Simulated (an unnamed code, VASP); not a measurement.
C30H2O2: results and run times by method

The system is a slab of composition C30H2O2. A run at the HSE06 level (34 atoms, 4×4×1 k mesh) needed 2.4 min in the unnamed code, on 7 threads of an Arm Neoverse V2.

Cell: 34 atoms, edges of 2.513, 2.513 and 44.738 Å, angles of 90°, 90° and 120°. Single points with forces, populations and analysis of states, run with the unnamed code. Settings: a 4×4×1 k mesh; no spin polarisation. Hardware for each run: 7 threads of an Arm Neoverse V2.

Method  Basis        Gap (eV)  Largest force (eV/Å)  Wall time
r²SCAN  PAW, 500 eV  4.14      0.781                 15 s
HSE06   PAW, 420 eV  4.77      0.892                 2.4 min

No ratio is drawn from the two times, since the runs differ in settings. The forces show that the atoms are well away from equilibrium.

The cell is the same as above. Single point with forces and stress, computed with VASP 6.6.1. Settings: plane waves to 520 eV with PAW (C, H, O); a 6×6×1 k mesh; no spin polarisation; PBEsol with 1 MPI rank on an AMD EPYC (Zen 5). Result: gap 3.50 eV, largest force 0.154 eV/Å.

The HSE06 run was launched with:
    dft run in.yaml --threads 7 --pin off --max-ram 13300MiB --runs-dir r --events-out ev --progress --plain

Times are wall-clock times, each measured once on a shared host, where other jobs can slow it. The unnamed code was a development build of December 2026, and later builds may differ in speed. Gaps lie between the cell's highest filled and lowest empty level on the k mesh. The 4×4×1 mesh is coarse, and a denser one would cost more. Results belong to these settings; their convergence is not shown here.
